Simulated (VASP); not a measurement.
V at 2 levels of theory: results, times and hardware

The system is a crystal of composition V. A relaxation of cell and atoms at the r²SCAN level (2 atoms, 6×6×6 k mesh) took 21 min in VASP, with 1 MPI rank on an Intel Xeon 6975P-C (Granite Rapids).

Starting cell: 2 atoms, space group R-3m, edges of 3.610 Å, angles of 54.5°, 14.50 Å³ per atom. Relaxations of cell and atoms, computed with VASP 6.6.1. Settings: plane waves to 600 eV with PAW (V_sv); a 6×6×6 k mesh.

Method  Relaxed volume (Å³/atom)  Gap (eV)  Wall time  Hardware                                                 Notes
PBEsol  13.25                     none      2.3 min    1 MPI rank, Intel Xeon Platinum 8488C (Sapphire Rapids)  no spin polarisation
r²SCAN  13.62                     none      21 min     1 MPI rank, Intel Xeon 6975P-C (Granite Rapids)          spin-polarised; also populations

No ratio is drawn from the two times, since the runs differ in hardware and settings. The time of r²SCAN includes a first step with PBE, which took 35 s.

Each step of the r²SCAN run was launched with:
    mpirun -np 1 vasp_std > vasp.out

Times are wall-clock times, each measured once on a shared host, where other jobs can slow it. Results belong to these settings; their convergence is not shown here.
